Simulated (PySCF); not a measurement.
# The cost of calculations on C13H12

C13H12 (SMILES C#CC1(C)CC12C=CC=C2C#CC) has 25 atoms, and is taken here as neutral and with spin multiplicity 1. An NMR calculation at the PBE0/pcSseg-1 level (281 basis functions) took 2.1 min in PySCF, on 2 threads of an AMD EPYC. Every run below took under five minutes.

Neighbour distances: C–C 1.21 to 1.56 Å, C–H 1.07 to 1.10 Å. NMR calculations, computed with PySCF 2.14.0 (with in-house routines). Settings: pcSseg-1 (281 functions); density fitting. Each run used 2 threads of an AMD EPYC.

| Method | Mean C shielding (ppm) | Mean H shielding (ppm) | HOMO–LUMO gap (eV) | Wall time | Notes |
| --- | --- | --- | --- | --- | --- |
| PBE | 98.3 | 28.05 | 2.85 | 2.6 min |  |
| PBE0 | 102.7 | 28.12 | 4.60 | 2.1 min | also field gradients and a triplet excitation |

No ratio is drawn from the two times, since the runs differ in settings.

Each time is the wall time of a single run on a host shared with other jobs, which makes it rough. The results hold for the settings shown, and need not be converged.
